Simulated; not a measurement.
# Timings for CBF5O: r²SCAN and PBE0

CBF5O (SMILES FB(F)OC(F)(F)F) has 8 atoms, and is taken here as neutral and with spin multiplicity 3, which need not be its ground state. A run at the PBE0/def2-SVPD level (178 basis functions) took 39 s, on 2 threads of an Arm Neoverse V1. Every run below took under a minute.

Neighbour distances: C–F 1.32 to 1.33 Å, C–O 1.35 Å, B–F 1.31 Å, B–O 1.37 Å. Single point, computed with an electronic-structure code. Settings: def2-SVPD (178 functions); unrestricted. PBE0 took 39 s on 2 threads of an Arm Neoverse V1. Result: energy −636.15517 hartree.

Another geometry was used too. Neighbour distances: C–F 1.32 to 1.33 Å, C–O 1.33 Å, B–F 1.30 to 1.31 Å, B–O 1.35 Å. Single point, run with an electronic-structure code. Settings: def2-SVP (112 functions); unrestricted; no search from other starts. r²SCAN-D4 took 5.4 s on 2 threads of an Arm Neoverse V1. Result: energy −636.46711 hartree.

The PBE0/def2-SVPD run was launched with `dft run input.yaml --threads 2 --pin off --max-ram 5220MiB --events-out events.jsonl --progress --plain --runs-dir runs`.

Times are wall-clock times, each measured once on a shared host, where other jobs can slow it. The program was a development build of December 2026, and later builds may differ in speed. Unless noted, its times include a search for a lower state from other starts. The results hold for the settings shown, and need not be converged.
